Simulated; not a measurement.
# Timings for AlSnSi2H4: HF and r²SCAN

AlSnSi2H4 has 8 atoms, and is taken here with a charge of +1 and with spin multiplicity 1. A run at the r²SCAN-D4/def2-SVP level (100 basis functions) needed 2.2 s, on 2 threads of an Arm Neoverse V2. Every run below took under ten seconds.

Neighbour distances include: Sn–Si 2.43 Å, Al–Sn 2.61 Å, Al–Si 2.49 to 2.61 Å, Si–H 1.49 Å. Single points, run with an electronic-structure code. Each one ran with 2 threads of an Arm Neoverse V2.

| Method | Basis | Energy (hartree) | HOMO–LUMO gap (eV) | Wall time | Notes |
| --- | --- | --- | --- | --- | --- |
| r²SCAN-D4 | def2-SVP (100 functions) | −1037.51481 | 1.27 | 2.2 s | no search from other starts; core potential |
| HF | STO-3G (58 functions) | −6775.52311 | – | 1.1 s |  |

No cost ratio is given, since the runs differ in settings.

The r²SCAN-D4/def2-SVP run was launched with `dft run input.yaml --threads 2 --pin off --max-ram 4350MiB --events-out events.jsonl --progress --plain --runs-dir runs`.

Times are wall-clock times, each measured once on a host shared with other jobs, which makes it rough. The times of the program are those of a development build of December 2026. Unless noted, its times include a search for a lower state from other starts. Results belong to these settings; their convergence is not shown here.
